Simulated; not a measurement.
# What PBE and r²SCAN cost for Hf30InO64

The system is a supercell of composition Hf30InO64 with a charge of −4 per cell. A run at the r²SCAN level (95 atoms, 1×1×1 k mesh) needed 7.0 s, on one NVIDIA H100 GPU and 4 threads of an AMD EPYC 7R13 (Zen 3).

Cell: 95 atoms, edges of 10.589, 11.438 and 10.203 Å, angles of 90°, 90° and 62.4°, 11.53 Å³ per atom. Single points with forces, run with an electronic-structure code. Settings: spin-polarised; total moment held. Hardware for each run: one NVIDIA H100 GPU and 4 threads of an AMD EPYC 7R13 (Zen 3).

| Method | Basis | k mesh | Gap (eV) | Largest force (eV/Å) | Net moment (μB) | Wall time |
| --- | --- | --- | --- | --- | --- | --- |
| PBE | PAW (an earlier set), 420 eV | 1×1×1 shifted | 0.10 | 0.192 | 1.00 | 6.0 s |
| r²SCAN | PAW (an earlier set), 500 eV | 1×1×1 | 0.27 | 0.603 | 1.00 | 7.0 s |

No ratio is drawn from the two times, since the runs differ in settings.

Times are wall-clock times, each measured once on a host shared with other jobs, which makes it rough. Other jobs may have used the GPU too. The program was a development build of December 2026, and later builds may differ in speed. With spin, its times can include a search for a lower state. Gaps lie between the cell's highest filled and lowest empty level on the k mesh. Results belong to these settings; their convergence is not shown here.
